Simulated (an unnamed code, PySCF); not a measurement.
# C5H9BNP at 4 levels of theory: results, times and hardware

C5H9BNP (SMILES C#CC=C(C)B(N)P) has 17 atoms, and is taken here as neutral and with spin multiplicity 1. A run at the CCSD(T)/def2-SVP level (161 basis functions) finished in 55 s in the unnamed code, on 4 threads of an Arm Neoverse V1.

Neighbour distances include: B–P 1.95 Å, C–C 1.23 to 1.51 Å, B–N 1.41 Å, B–C 1.57 Å. Single points, run with the unnamed code. Hardware for each run: 4 threads of an Arm Neoverse V1.
- MP2 (def2-TZVPP, 385 functions; 12 frozen orbitals): 17 s; energy −615.79746 hartree, correlation energy −1.26626 hartree
- CCSD(T) (def2-SVP, 161 functions; 12 frozen orbitals): 55 s; energy −615.26538 hartree, correlation energy −1.15305 hartree

No cost ratio is given, since the runs differ in settings.

Another geometry was used too. Neighbour distances include: B–P 1.92 Å, C–C 1.20 to 1.50 Å, B–N 1.38 Å, B–C 1.56 Å. NMR calculation with field gradients, computed with PySCF 2.14.0 (with in-house routines). Settings: pcSseg-1 (188 functions); density fitting; PBE0. Result: mean C shielding 89.2 ppm, mean H shielding 28.73 ppm, HOMO–LUMO gap 5.44 eV.

Another geometry was used too. Neighbour distances include: B–P 1.93 Å, C–C 1.20 to 1.50 Å, B–N 1.39 Å, B–C 1.56 Å. Single point, computed with the unnamed code. Settings: def2-SVP (161 functions); no search from other starts. r²SCAN-D4 took 2.4 s on 4 threads of an Arm Neoverse V1. Result: energy −616.36932 hartree.

The CCSD(T)/def2-SVP run was launched with `dft run input.yaml --threads 4 --pin off --max-ram 7830MiB --events-out events.jsonl --progress --plain --runs-dir runs`.

Times are wall-clock times, each measured once on a shared host, where other jobs can slow it. The times of the unnamed code are those of a development build of December 2026. Unless noted, its times include a search for a lower state from other starts. Results belong to these settings; their convergence is not shown here.
